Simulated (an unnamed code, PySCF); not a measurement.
# The cost of calculations on Si4H10

Si4H10 (SMILES [SiH3][SiH2][SiH2][SiH3]) has 14 atoms, and is taken here as neutral and with spin multiplicity 1. A run at the CCSD(T)/def2-TZVPP level (308 basis functions) finished in 10 min in the unnamed code, on 4 threads of an Arm Neoverse V2.

Neighbour distances: Si–Si 2.34 Å, Si–H 1.49 Å. Single points, computed with the unnamed code. Each run used 4 threads of an Arm Neoverse V2.

| Method | Basis | Energy (hartree) | Correlation energy (hartree) | HOMO–LUMO gap (eV) | Dipole (D) | Wall time | Notes |
| --- | --- | --- | --- | --- | --- | --- | --- |
| LDA | def2-TZVPP (308 functions) | −1159.26343 | – | 5.66 | – | 1.6 s |  |
| BLYP-D4 | def2-TZVPP (308 functions) | −1163.99241 | – | 5.76 | – | 2.6 s |  |
| B97M-V | def2-TZVPP (308 functions) | −1163.71277 | – | 6.06 | – | 11 s |  |
| r²SCAN-D4 | def2-TZVPP (308 functions) | −1163.89519 | – | 6.17 | 0.11 | 5.5 s | also forces |
| HSE06-D4 | def2-TZVPP (308 functions) | −1163.49083 | – | 6.81 | – | 4.6 s |  |
| PBE0-D4 | def2-TZVPP (308 functions) | −1163.51936 | – | 7.57 | – | 4.0 s |  |
| ωB97X-V | def2-TZVPP (308 functions) | −1163.82438 | – | 11.77 | – | 11 s |  |
| B2PLYP | def2-TZVPP (308 functions) | −1163.50290 | – | – | – | 6.5 s | 20 frozen orbitals |
| MP2 | def2-QZVPP (580 functions) | −1162.16740 | −0.55070 | – | – | 29 s | 20 frozen orbitals |
| RPA@PBE | def2-TZVPP (308 functions) | −1162.56634 | −1.05465 | – | – | 6.5 s | 20 frozen orbitals |
| CCSD(T) | def2-TZVPP (308 functions) | −1162.20515 | −0.62409 | – | – | 10 min | 20 frozen orbitals |
| CCSDT | STO-3G (46 functions) | −1148.49638 | −0.23441 | – | – | 2.4 s | 20 frozen orbitals |

On like hardware and at like settings, B2PLYP/def2-TZVPP took about 4.1 times as long as LDA/def2-TZVPP, RPA@PBE/def2-TZVPP about 4.1 times and CCSD(T)/def2-TZVPP about 380 times. No ratio to LDA/def2-TZVPP is drawn for r²SCAN-D4/def2-TZVPP, MP2/def2-QZVPP or CCSDT/STO-3G, since the runs differ in settings.

Another geometry was used too. Neighbour distances: Si–Si 2.34 to 2.35 Å, Si–H 1.50 Å. NMR calculations, computed with PySCF 2.14.0 (with in-house routines). Settings: pcSseg-1 (146 functions); density fitting. Hardware for each run: 1 thread of an Arm Neoverse V2.

| Method | Mean H shielding (ppm) | HOMO–LUMO gap (eV) |
| --- | --- | --- |
| PBE | 27.55 | 5.59 |
| B3LYP | 27.89 | 7.05 |

The CCSD(T)/def2-TZVPP run was launched with `dft run in.yaml --threads 4 --pin off --events-out ev --progress --plain --max-ram 10444MiB`.

Each time is the wall time of a single run on a shared host, where other jobs can slow it. The times of the unnamed code are those of a development build of December 2026. Unless noted, its times include a search for a lower state from other starts. Results belong to these settings; their convergence is not shown here.
